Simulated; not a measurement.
# Timings for Zn5Se5: PBE, PBE0 and more

Zn5Se5 has 10 atoms, and is taken here as neutral and with spin multiplicity 1. A run at the PBE0-D4/def2-SVP level (315 basis functions) finished in 43 s, on 4 threads of an Arm Neoverse V2, building on an earlier run.

Neighbour distances: Zn–Se 2.28 to 2.29 Å, Zn–Zn 2.92 Å. Single points, run with an electronic-structure code. Settings: def2-SVP (315 functions); no search from other starts; started from an earlier run. Hardware for each run: 4 threads of an Arm Neoverse V2.

| Method | Energy (hartree) | HOMO–LUMO gap (eV) | Dipole (D) | Wall time | Notes |
| --- | --- | --- | --- | --- | --- |
| PBE-D4 | −20899.29287 | 3.02 | – | 11 s |  |
| r²SCAN-D4 | −20902.37123 | 3.38 | – | 27 s |  |
| PBE0-D4 | −20899.81480 | 4.72 | 0.52 | 43 s | also forces |

No ratio to PBE-D4 is drawn for r²SCAN-D4 or PBE0-D4, because of different settings or a start from an earlier run.

The PBE0-D4 run was launched with `dft run in.yaml --threads 4 --pin off --events-out ev --progress --plain --max-ram 6963MiB`.

Each time is the wall time of a single run on a host shared with other jobs, which makes it rough. The program was a development build of December 2026, and later builds may differ in speed. Results belong to these settings; their convergence is not shown here.
